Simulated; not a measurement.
Timings for CuAlCl4: PBEsol and r²SCAN

The system is a crystal of composition CuAlCl4. A relaxation of cell and atoms at the r²SCAN+rVV10 level (6 atoms, 6×6×6 k mesh) needed 71 s, on 2 threads of an Arm Neoverse V1. Every run below took under five minutes.

Starting cell: 6 atoms, space group F-43m, edges of 5.719 Å, angles of 60°, 22.05 Å³ per atom. Relaxation of cell and atoms, computed with an electronic-structure code. Further output: fields on a grid. Settings: plane waves to 500 eV with PAW; a 6×6×6 k mesh; no spin polarisation. r²SCAN+rVV10 took 71 s on 2 threads of an Arm Neoverse V1. Result: relaxed volume 23.60 Å³/atom, no gap.

Starting cell: 6 atoms, space group F-43m, edges of 5.929 Å, angles of 60°, 24.56 Å³ per atom. Relaxation of cell and atoms, run with an electronic-structure code. Settings: plane waves to 420 eV with PAW; a 4×4×4 k mesh; no spin polarisation. PBEsol took 11 s on 2 threads of an Arm Neoverse V1. Result: relaxed volume 22.05 Å³/atom, no gap.

The r²SCAN+rVV10 run was launched with:
    dft run input.yaml --threads 2 --pin off --max-ram 2211MiB --backend cpu --events-out ev --progress --plain --runs-dir out

Each time is the wall time of a single run on a shared host, where other jobs can slow it. The times of the program are those of a development build of December 2026. Results belong to these settings; their convergence is not shown here.
